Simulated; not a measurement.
# HgS: results and run times by method

The system is a crystal of composition HgS. A relaxation of the atoms and part of the cell at the r²SCAN level (2 atoms, 9×9×10 k mesh) needed 68 s, on 2 threads of an Intel Xeon 6975P-C (Granite Rapids). Every run below took under five minutes.

Starting cell: 2 atoms, space group R3m, edges of 4.006, 4.006 and 4.291 Å, angles of 117.8°, 62.2° and 120°, 25.12 Å³ per atom. Relaxation of the atoms and part of the cell, computed with an electronic-structure code. Settings: plane waves to 500 eV with PAW; a 9×9×10 k mesh; no spin polarisation. r²SCAN took 68 s on 2 threads of an Intel Xeon 6975P-C (Granite Rapids). Result: relaxed volume 24.84 Å³/atom, no gap.

Starting cell: 2 atoms, space group R3m, edges of 4.050, 4.050 and 4.336 Å, angles of 117.8°, 62.2° and 120°, 25.93 Å³ per atom. Relaxation of the atoms and part of the cell, computed with an electronic-structure code. Settings: plane waves to 420 eV with PAW; a 9×9×10 k mesh; no spin polarisation. PBE took 89 s on 1 thread of an Intel Xeon Platinum 8488C (Sapphire Rapids). Result: relaxed volume 25.54 Å³/atom, no gap.

The r²SCAN run was launched with `dft run input.yaml --threads 2 --pin off --max-ram 5120MiB --backend cpu --events-out ev --progress --plain --runs-dir out`.

Each time is the wall time of a single run on a host shared with other jobs, which makes it rough. The times of the program are those of a development build of December 2026. The results hold for the settings shown, and need not be converged.
